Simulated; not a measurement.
# The cost of calculations on YbO

The system is a crystal of composition YbO. A run at the PBE0 level (2 atoms, 6×6×6 k mesh) needed 12 s, on 4 threads of an Arm Neoverse V1.

Cell: 2 atoms, space group Fm-3m, edges of 3.437 Å, angles of 60°, 14.35 Å³ per atom. Single points with forces and stress, computed with an electronic-structure code. Settings: no spin polarisation.

| Method | Basis | k mesh | Gap (eV) | Pressure (GPa) | Wall time | Hardware | Notes |
| --- | --- | --- | --- | --- | --- | --- | --- |
| PBE | PAW, 420 eV | 8×8×8 | none | −2.9 | 1.7 s | 4 threads, Intel Xeon Platinum 8375C (Ice Lake) |  |
| PBEsol | PAW, 420 eV | 8×8×8 | none | −9.2 | 0.53 s | 4 threads, Intel Xeon Platinum 8375C (Ice Lake) |  |
| r²SCAN-D4 | PAW, 500 eV | 8×8×8 | none | −7.4 | 1.3 s | 4 threads, Intel Xeon Platinum 8375C (Ice Lake) |  |
| PBE0 | PAW, 420 eV | 6×6×6 | 1.59 | 1.2 | 12 s | 4 threads, Arm Neoverse V1 | also DOS and populations |

No ratio to PBE is drawn for r²SCAN-D4 or PBE0, since the runs differ in hardware or settings.

Starting cell: 2 atoms, space group Fm-3m, edges of 3.448 Å, angles of 60°, 14.49 Å³ per atom. Relaxations of cell and atoms, run with an electronic-structure code. Further output: fields on a grid. Settings: no spin polarisation.

| Method | Basis | k mesh | Relaxed volume (Å³/atom) | Gap (eV) | Wall time | Hardware |
| --- | --- | --- | --- | --- | --- | --- |
| PBE | PAW, 420 eV | 14×14×14 | 13.98 | none | 12 s | 2 threads, Arm Neoverse V2 |
| r²SCAN | PAW, 500 eV | 12×12×12 | 13.57 | none | 4.0 s | 8 threads, Intel Xeon 6975P-C (Granite Rapids) |

No cost ratio is given, since the runs differ in hardware and settings.

The PBE0 run was launched with `dft run input.yaml --threads 4 --pin off --max-ram 6144MiB --backend cpu --events-out ev --progress --plain --runs-dir out`.

Each time is the wall time of a single run on a shared host, where other jobs can slow it. The times of the program are those of a development build of December 2026. Gaps are read on the k mesh, which can miss the band edges. The results hold for the settings shown, and need not be converged.
